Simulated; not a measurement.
# The cost of calculations on SnH2O2Br2

SnH2O2Br2 (SMILES [OH][Sn]([OH])([Br])[Br]) has 7 atoms, and is taken here as neutral and with spin multiplicity 3, which need not be its ground state. A run at the PBE0/def2-SVPD level (176 basis functions) needed 85 s, on 2 threads of an Arm Neoverse V2.

Neighbour distances: Sn–Br 2.47 Å, Sn–O 1.96 to 1.97 Å, O–H 0.97 Å. Single point, computed with an electronic-structure code. Settings: def2-SVPD (176 functions); unrestricted; core potential. PBE0 took 85 s on 2 threads of an Arm Neoverse V2. Result: energy −5512.75545 hartree.

Another geometry was used too. Neighbour distances: Sn–Br 2.48 Å, Sn–O 1.94 to 1.96 Å, O–H 0.96 Å. Single point, computed with an electronic-structure code. Settings: def2-SVP (128 functions); unrestricted; no search from other starts; core potential. r²SCAN-D4 took 11 s on 2 threads of an Arm Neoverse V2. Result: energy −5513.48187 hartree.

The PBE0/def2-SVPD run was launched with `dft run input.yaml --threads 2 --pin off --max-ram 6090MiB --events-out events.jsonl --progress --plain --runs-dir runs`.

Times are wall-clock times, each measured once on a host shared with other jobs, which makes it rough. The times of the program are those of a development build of December 2026. Unless noted, its times include a search for a lower state from other starts. Results belong to these settings; their convergence is not shown here.
